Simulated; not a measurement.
# Timings for C6HSi: PBE, B3LYP and more

C6HSi (SMILES C#CC#CC#C[Si]) has 8 atoms, and is taken here as neutral and with spin multiplicity 2. A geometry optimisation at the B3LYP-D4/def2-TZVPP level (242 basis functions) took 2.6 min, on 4 threads of an AMD EPYC (Zen 3).

Neighbour distances at the start: Si–C 1.76 Å, C–C 1.24 to 1.35 Å, C–H 1.08 Å. Geometry optimisations, run with an electronic-structure code. Settings: unrestricted.

| Method | Basis | Energy (hartree) | Dipole (D) | Wall time | Hardware |
| --- | --- | --- | --- | --- | --- |
| PBE-D4 | def2-SVP (107 functions) | −517.81149 | 1.39 | 12 s | 4 threads, AMD EPYC 7R13 (Zen 3) |
| r²SCAN-D4 | def2-TZVPP (242 functions) | −518.41968 | 1.49 | 4.7 min | 4 threads, AMD EPYC (Zen 3) |
| HF | 6-31G* (111 functions) | −516.49676 | 1.72 | 25 s | 4 threads, AMD EPYC 7R13 (Zen 3) |
| B3LYP-D4 | def2-TZVPP (242 functions) | −518.61610 | 0.97 | 2.6 min | 4 threads, AMD EPYC (Zen 3) |
| PBE0-D4 | def2-TZVPP (242 functions) | −518.17187 | 1.14 | 49 s | 4 threads, Intel Xeon Platinum 8488C (Sapphire Rapids) |

No ratio to PBE-D4/def2-SVP is drawn for r²SCAN-D4/def2-TZVPP, B3LYP-D4/def2-TZVPP or PBE0-D4/def2-TZVPP, since the runs differ in hardware and settings. ⟨S²⟩ of the unrestricted determinant reaches 2.40, against 0.75 for a pure spin state.

The B3LYP-D4/def2-TZVPP run was launched with `dft run input.yaml --threads 4 --pin off --max-ram 10240MiB --backend cpu --events-out ev --progress --plain --runs-dir out`.

Times are wall-clock times, each measured once on a shared host, where other jobs can slow it. The times of the program are those of a development build of December 2026. Unless noted, its times include a search for a lower state from other starts. Results belong to these settings; their convergence is not shown here.
